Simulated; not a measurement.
# Sn3: results and run times by method

Sn3 has 3 atoms, and is taken here with a charge of +1 and with spin multiplicity 2. A run at the PBE0-D4/def2-TZVP level (150 basis functions) took 10 s, on 4 threads of an Arm Neoverse V1, building on an earlier run. Every run below took under a minute.

Neighbour distances: Sn–Sn 2.69 to 3.37 Å. Single points, run with an electronic-structure code. Settings: def2-TZVP (150 functions); unrestricted; no search from other starts; core potential; started from an earlier run. Each run used 4 threads of an Arm Neoverse V1.
- PBE-D4: 6.5 s; energy −642.69797 hartree
- r²SCAN-D4: 16 s; energy −642.92573 hartree
- PBE0-D4: 10 s; energy −642.70619 hartree

No ratio to PBE-D4 is drawn for r²SCAN-D4 or PBE0-D4, because of a start from an earlier run. ⟨S²⟩ of the unrestricted determinant reaches 1.11, against 0.75 for a pure spin state.

The PBE0-D4 run was launched with `dft run in.yaml --threads 4 --pin off --events-out ev --progress --plain --max-ram 3916MiB`.

Times are wall-clock times, each measured once on a shared host, where other jobs can slow it. The times of the program are those of a development build of December 2026. Results belong to these settings; their convergence is not shown here.
